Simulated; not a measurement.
# Timings for AlSiH5O: BLYP and B3LYP

AlSiH5O has 8 atoms, and is taken here as neutral and with spin multiplicity 1. A geometry optimisation at the B3LYP/def2-SVP level (75 basis functions) finished in 48 s, on 1 thread of an Arm Neoverse V1. Every run below took under a minute.

Neighbour distances at the start: Si–O 1.69 Å, Si–H 1.48 to 1.50 Å, Al–H 1.67 Å, O–H 0.99 Å. No bond of normal length joins AlH and SiH4O, which come within 2.77 Å. Geometry optimisation, run with an electronic-structure code. Settings: def2-SVP (75 functions). B3LYP took 48 s on 1 thread of an Arm Neoverse V1. Result: energy −609.95844 hartree, dipole 1.92 D.

Neighbour distances at the start: Si–O 1.70 Å, Si–H 1.49 to 1.51 Å, Al–H 1.68 Å, O–H 0.99 Å. No bond of normal length joins AlH and SiH4O, which come within 2.77 Å. Geometry optimisation, computed with an electronic-structure code. Settings: def2-SVP (75 functions). BLYP-D4 took 43 s on 1 thread of an Arm Neoverse V1. Result: energy −609.89824 hartree, dipole 1.81 D.

The B3LYP run was launched with `dft run input.yaml --threads 1 --pin off --max-ram 2048MiB --backend cpu --events-out ev --progress --plain --runs-dir out`.

Each time is the wall time of a single run on a host shared with other jobs, which makes it rough. The times of the program are those of a development build of December 2026. Unless noted, its times include a search for a lower state from other starts. Results belong to these settings; their convergence is not shown here.
